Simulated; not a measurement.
# What HF and r²SCAN cost for CH3OSn

CH3OSn (SMILES [O][CH2][SnH]) has 6 atoms, and is taken here as neutral and with spin multiplicity 2. A run at the r²SCAN-D4/def2-SVP level (69 basis functions) finished in 4.5 s, on 1 thread of an Arm Neoverse V1.

Neighbour distances: Sn–C 2.52 Å, C–O 1.24 Å, Sn–H 1.84 Å, C–H 1.12 Å. Single points, computed with an electronic-structure code. Settings: unrestricted. Each one ran with 1 thread of an Arm Neoverse V1.

| Method | Basis | Energy (hartree) | Wall time | Notes |
| --- | --- | --- | --- | --- |
| r²SCAN-D4 | def2-SVP (69 functions) | −329.26984 | 4.5 s | no search from other starts; core potential |
| HF | STO-3G (40 functions) | −6076.15940 | 4.5 s |  |

No cost ratio is given, since the runs differ in settings. ⟨S²⟩ of the unrestricted determinant reaches 1.11, against 0.75 for a pure spin state.

The r²SCAN-D4/def2-SVP run was launched with `dft run input.yaml --threads 1 --pin off --max-ram 2610MiB --events-out events.jsonl --progress --plain --runs-dir runs`.

Each time is the wall time of a single run on a host shared with other jobs, which makes it rough. The times of the program are those of a development build of December 2026. Unless noted, its times include a search for a lower state from other starts. The results hold for the settings shown, and need not be converged.
